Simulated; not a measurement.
# Fe3Co: results and run times by method

The system is a crystal of composition Fe3Co. A relaxation of cell and atoms at the r²SCAN level (8 atoms, 8×8×8 k mesh) finished in 5.8 min, on 1 thread of an Intel Xeon Platinum 8488C (Sapphire Rapids).

Starting cell: 8 atoms, space group Pm-3n, edges of 4.536 Å, angles of 90°, 11.66 Å³ per atom. Relaxations of cell and atoms, run with an electronic-structure code. Further output: populations. Settings: an 8×8×8 k mesh; spin-polarised.
- PBE (plane waves to 420 eV with PAW): 3.2 min on 1 thread of an Intel Xeon Platinum 8259CL (Cascade Lake); relaxed volume 11.63 Å³/atom, no gap, net moment 18.14 μB
- r²SCAN (plane waves to 500 eV with PAW): 5.8 min on 1 thread of an Intel Xeon Platinum 8488C (Sapphire Rapids); relaxed volume 11.57 Å³/atom, no gap, net moment 19.47 μB

No cost ratio is given, since the runs differ in hardware and settings.

The r²SCAN run was launched with `dft run input.yaml --threads 1 --pin off --max-ram 3072MiB --backend cpu --events-out ev --progress --plain --runs-dir out`.

Times are wall-clock times, each measured once on a host shared with other jobs, which makes it rough. The program was a development build of December 2026, and later builds may differ in speed. With spin, its times can include a search for a lower state. Some runs may not have reached the lowest state. The results hold for the settings shown, and need not be converged.
